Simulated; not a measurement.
Timings for Ba7HfZr8O24: PBEsol and HSE06

The system is a supercell of composition Ba7HfZr8O24 with a charge of −1 per cell. A run at the HSE06 level (40 atoms, 1×1×1 shifted k mesh) took 16 s, on one NVIDIA GB200 GPU and 8 threads of an Arm Neoverse V2. Every run below took under a minute.

Cell: 40 atoms, edges of 8.362 Å, angles of 90°, 14.62 Å³ per atom. Single point with forces, populations and analysis of states, computed with an electronic-structure code. Settings: plane waves to 420 eV with PAW; a 1×1×1 shifted k mesh; spin-polarised; symmetry off. HSE06 took 16 s on one NVIDIA GB200 GPU and 8 threads of an Arm Neoverse V2. Result: gap 0.73 eV, largest force 0.514 eV/Å, net moment 1.00 μB.

At one k point in this cell, the results of HSE06 may be off. The forces show that the atoms are well away from equilibrium.

Starting cell: 40 atoms, edges of 8.362 Å, angles of 90°, 14.62 Å³ per atom. Its atoms' positions may differ from those above. Relaxation of the atoms, computed with an electronic-structure code. Further output: populations. Settings: plane waves to 420 eV with PAW; a 1×1×1 shifted k mesh; spin-polarised; symmetry off. PBEsol took 18 s on one NVIDIA GB200 GPU and 8 threads of an Arm Neoverse V2. Result: gap 0.19 eV, net moment 1.00 μB.

The HSE06 run was launched with:
    dft run in.yaml --threads 8 --pin off --max-ram 118750MiB --runs-dir r --events-out ev --progress --plain --backend cuda --devices 0, --max-vram 170GiB

Times are wall-clock times, each measured once on a host shared with other jobs, which makes it rough. Other jobs may have used the GPU too. The program was a development build of December 2026, and later builds may differ in speed. With spin, its times can include a search for a lower state. Gaps lie between the cell's highest filled and lowest empty level on the k mesh. The 1×1×1 mesh is coarse, and a denser one would cost more. The results hold for the settings shown, and need not be converged.
